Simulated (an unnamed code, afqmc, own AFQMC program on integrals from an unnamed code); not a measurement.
How long does CCSD(T) take for BNH2?

BNH2 has 4 atoms, and is taken here as neutral and with spin multiplicity 3, which need not be its ground state. A run at the CCSD(T)/def2-QZVPP level (174 basis functions) took 71 s in the unnamed code, on 4 threads of an Arm Neoverse V2.

Neighbour distances: B–N 1.23 Å, N–H 0.99 Å, B–H 1.17 Å. Single points, run with the unnamed code.

Method   Basis                       Energy (hartree)  Correlation energy (hartree)  Wall time  Hardware                                            Notes
PBE      cc-pVTZ (88 functions)      −80.48717         –                             2.3 s      1 × NVIDIA H100 + 2 threads, AMD EPYC 7R13 (Zen 3)  unrestricted
r²SCAN   cc-pVTZ (88 functions)      −80.55587         –                             3.0 s      1 × NVIDIA H100 + 2 threads, AMD EPYC 7R13 (Zen 3)  unrestricted
HF       cc-pVTZ (88 functions)      −80.13403         –                             1.1 s      1 thread, AMD EPYC 7R13 (Zen 3)                     unrestricted
B3LYP    cc-pVTZ (88 functions)      −80.60856         –                             2.3 s      1 × NVIDIA H100 + 2 threads, AMD EPYC 7R13 (Zen 3)  unrestricted
PBE0     cc-pVTZ (88 functions)      −80.49923         –                             1.3 s      1 × NVIDIA H100 + 2 threads, AMD EPYC 7R13 (Zen 3)  unrestricted
ωB97M-V  cc-pVTZ (88 functions)      −80.55874         –                             3.9 s      1 × NVIDIA H100 + 2 threads, AMD EPYC 7R13 (Zen 3)  unrestricted
B2PLYP   cc-pVTZ (88 functions)      −80.52697         –                             1.5 s      1 × NVIDIA H100 + 2 threads, AMD EPYC 7R13 (Zen 3)  2 frozen orbitals; unrestricted
RPA@PBE  cc-pVTZ (88 functions)      −80.56863         −0.44906                      6.0 s      1 × NVIDIA H100 + 2 threads, AMD EPYC 7R13 (Zen 3)  2 frozen orbitals; unrestricted
CCSD(T)  cc-pVTZ (88 functions)      −80.41672         −0.28269                      4.4 s      1 × NVIDIA H100 + 2 threads, AMD EPYC 7R13 (Zen 3)  2 frozen orbitals; unrestricted
CCSD(T)  def2-QZVPP (174 functions)  −80.44269         −0.29891                      71 s       4 threads, Arm Neoverse V2                          2 frozen orbitals; unrestricted
full CI  6-31G (22 functions)        −80.22389         –                             25 s       1 × NVIDIA H100 + 2 threads, AMD EPYC 7R13 (Zen 3)  2 frozen orbitals; restricted open-shell

No ratio to PBE/cc-pVTZ is drawn for the higher levels, because of different hardware or settings or searches for a lower state. A busy host probably lengthened the run of full CI/6-31G.

Another geometry was used too. Neighbour distances: B–N 1.38 Å, N–H 1.01 Å, B–H 1.22 Å. Single points, run with the unnamed code. Each one ran with 1 thread of an Arm Neoverse V2.

Method           Basis                       Energy (hartree)  Correlation energy (hartree)  Wall time  Notes
PBE              cc-pVDZ (38 functions)      −80.54524         –                             1.6 s      unrestricted
MP2              def2-QZVPP (174 functions)  −80.48988         −0.26490                      8.5 s      2 frozen orbitals; unrestricted
SC-NEVPT2(10,7)  6-31G (22 functions)        −80.27381         –                             0.93 s     frozen core; restricted open-shell; also forces
CCSDT(Q)         cc-pVDZ (38 functions)      −80.42870         −0.23449                      14 s       2 frozen orbitals; unrestricted

No ratio to PBE/cc-pVDZ is drawn for MP2/def2-QZVPP, SC-NEVPT2(10,7)/6-31G or CCSDT(Q)/cc-pVDZ, because of different settings or searches for a lower state.

Neighbour distances: B–N 1.23 Å, N–H 0.99 Å, B–H 1.17 Å. Single point, run with afqmc (an in-house AFQMC program). Settings: cc-pVDZ (38 functions); unrestricted; 10 correlated electrons; integrals made beforehand. AFQMC/CISD (phaseless, with the CISD trial state; statistical error 0.46 millihartree) result: energy −80.33789 hartree.

The CCSD(T)/def2-QZVPP run was launched with:
    dft run in.yaml --threads 4 --pin off --events-out ev --progress --plain --max-ram 9574MiB

Times are wall-clock times, each measured once on a shared host, where other jobs can slow it. Other jobs may have used the GPU too. The times of the unnamed code are those of a development build of December 2026. Unless noted, its times include a search for a lower state from other starts. Results belong to these settings; their convergence is not shown here.
